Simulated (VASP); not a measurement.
# How long does HSE06 take for AgTlI2?

The system is a crystal of composition AgTlI2. A run at the HSE06 level (4 atoms, 4×4×2 k mesh) needed 13 min in VASP, on one NVIDIA H100 GPU and 1 MPI rank on an Intel Xeon Platinum 8481C (Sapphire Rapids).

Cell: 4 atoms, space group P-4m2, edges of 4.751, 4.751 and 7.662 Å, angles of 90°, 43.23 Å³ per atom. Single point with forces and stress, run with VASP 6.6.1. Settings: plane waves to 520 eV with PAW (Ag, I, Tl_d); a 4×4×2 k mesh; no spin polarisation. HSE06 took 13 min on one NVIDIA H100 GPU and 1 MPI rank on an Intel Xeon Platinum 8481C (Sapphire Rapids). Result: gap 2.59 eV, pressure 1.6 GPa, largest force 0.120 eV/Å.

The time of HSE06 includes a first step with PBE, which took 37 s.

Another cell: 4 atoms, space group P-4m2, edges of 4.864, 4.864 and 7.305 Å, angles of 90°, 43.20 Å³ per atom. Single point with forces, stress and fields on a grid, run with VASP 6.6.1. Settings: plane waves to 520 eV with PAW (Ag, I, Tl_d); a 4×4×4 k mesh; no spin polarisation. PBEsol took 37 s with 1 MPI rank on an Intel Xeon 6975P-C (Granite Rapids). Result: gap 1.92 eV, pressure 0.1 GPa, largest force 0.039 eV/Å.

Each step of the HSE06 run was launched with `mpirun -np 1 vasp_std > vasp.out`.

Times are wall-clock times, each measured once on a host shared with other jobs, which makes it rough. Other jobs may have used the GPU too. Gaps are read on the k mesh, which can miss the band edges. Results belong to these settings; their convergence is not shown here.
